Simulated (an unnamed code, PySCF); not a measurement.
# What r²SCAN and CCSD(T) cost for C4H7AlF3N

C4H7AlF3N (SMILES FCC(F)CC#[N+][AlH2-][F]) has 16 atoms, and is taken here as neutral and with spin multiplicity 1. A run at the CCSD(T)/def2-SVP level (165 basis functions) took 44 s in the unnamed code, on 2 threads of an Intel Xeon 6975P-C (Granite Rapids).

Neighbour distances include: Al–F 1.73 Å, Al–N 2.09 Å, C–F 1.38 Å, C–N 1.17 Å. Single points, computed with the unnamed code. Hardware for each run: 2 threads of an Intel Xeon 6975P-C (Granite Rapids).

| Method | Basis | Energy (hartree) | Correlation energy (hartree) | Wall time | Notes |
| --- | --- | --- | --- | --- | --- |
| MP2 | def2-TZVPP (388 functions) | −752.19807 | −1.68473 | 21 s | 13 frozen orbitals |
| CCSD(T) | def2-SVP (165 functions) | −751.23396 | −1.41748 | 44 s | 13 frozen orbitals |

No cost ratio is given, since the runs differ in settings.

Another geometry was used too. Neighbour distances include: Al–F 1.67 Å, Al–N 2.03 Å, C–F 1.37 Å, C–N 1.15 Å. NMR calculation with field gradients, run with PySCF 2.14.0 (with in-house routines). Settings: pcSseg-1 (195 functions); density fitting; PBE0. Result: mean C shielding 103.2 ppm, mean H shielding 27.50 ppm, HOMO–LUMO gap 6.07 eV.

Another geometry was used too. Neighbour distances include: Al–F 1.66 Å, Al–N 2.03 Å, C–F 1.37 Å, C–N 1.15 Å. Single point, run with the unnamed code. Settings: def2-SVP (165 functions); no search from other starts. r²SCAN-D4 took 2.7 s on 2 threads of an Intel Xeon 6975P-C (Granite Rapids). Result: energy −752.64878 hartree, HOMO–LUMO gap 4.09 eV.

The CCSD(T)/def2-SVP run was launched with `dft run input.yaml --threads 2 --pin off --max-ram 5220MiB --events-out events.jsonl --progress --plain --runs-dir runs`.

Each time is the wall time of a single run on a host shared with other jobs, which makes it rough. The unnamed code was a development build of December 2026, and later builds may differ in speed. Unless noted, its times include a search for a lower state from other starts. The results hold for the settings shown, and need not be converged.
